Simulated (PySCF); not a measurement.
# Timings for C7H9: PBE and PBE0

C7H9 (SMILES CC#CC=C[CH+]C) has 16 atoms, and is taken here with a charge of +1 and with spin multiplicity 1. An NMR calculation at the PBE0/pcSseg-1 level (164 basis functions) took 19 s in PySCF, on 1 thread of an Arm Neoverse V1. Every run below took under a minute.

Neighbour distances: C–C 1.22 to 1.45 Å, C–H 1.08 to 1.09 Å. NMR calculations, computed with PySCF 2.14.0 (with in-house routines). Settings: pcSseg-1 (164 functions); density fitting; continuum solvent, benzene. Hardware for each run: 1 thread of an Arm Neoverse V1.

| Method | Mean C shielding (ppm) | Mean H shielding (ppm) | HOMO–LUMO gap (eV) | Wall time |
| --- | --- | --- | --- | --- |
| PBE | 44.5 | 26.41 | 2.31 | 17 s |
| PBE0 | 50.1 | 26.48 | 4.14 | 19 s |

On like hardware and at like settings, PBE0 took about 1.1 times as long as PBE.

Each time is the wall time of a single run on a host shared with other jobs, which makes it rough. The results hold for the settings shown, and need not be converged.
